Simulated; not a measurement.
# C2H4BO at 6 levels of theory: results, times and hardware

C2H4BO has 8 atoms, and is taken here with a charge of +1 and with spin multiplicity 1. A run at the CCSD(T)/def2-TZVPP level (180 basis functions) finished in 15 s, on 2 threads of an Intel Xeon 6975P-C (Granite Rapids). Every run below took under a minute.

Neighbour distances include: B–O 1.28 Å, C–C 1.21 Å, B–C 1.46 Å, O–H 0.97 Å. No bond of normal length joins C2H2BO, H and H, which come within 0.78 Å. Single points, run with an electronic-structure code. Settings: def2-TZVPP (180 functions). Hardware for each run: 2 threads of an Intel Xeon 6975P-C (Granite Rapids).
- PBE-D4: 0.95 s; energy −178.18347 hartree
- r²SCAN-D4: 1.5 s; energy −178.30333 hartree
- B3LYP-D4: 1.4 s; energy −178.42216 hartree
- PBE0-D4: 1.2 s; energy −178.18922 hartree, HOMO–LUMO gap 6.85 eV
- ωB97M-V: 3.2 s; energy −178.33399 hartree
- CCSD(T) (4 frozen orbitals): 15 s; energy −178.03380 hartree, correlation energy −0.68376 hartree

On like hardware and at like settings, ωB97M-V took about 2.1 times as long as r²SCAN-D4, and CCSD(T) about 9.7 times.

The CCSD(T) run was launched with `dft run in.yaml --threads 2 --pin off --events-out ev --progress --plain --max-ram 4352MiB`.

Each time is the wall time of a single run on a shared host, where other jobs can slow it. The times of the program are those of a development build of December 2026. Unless noted, its times include a search for a lower state from other starts. The results hold for the settings shown, and need not be converged.
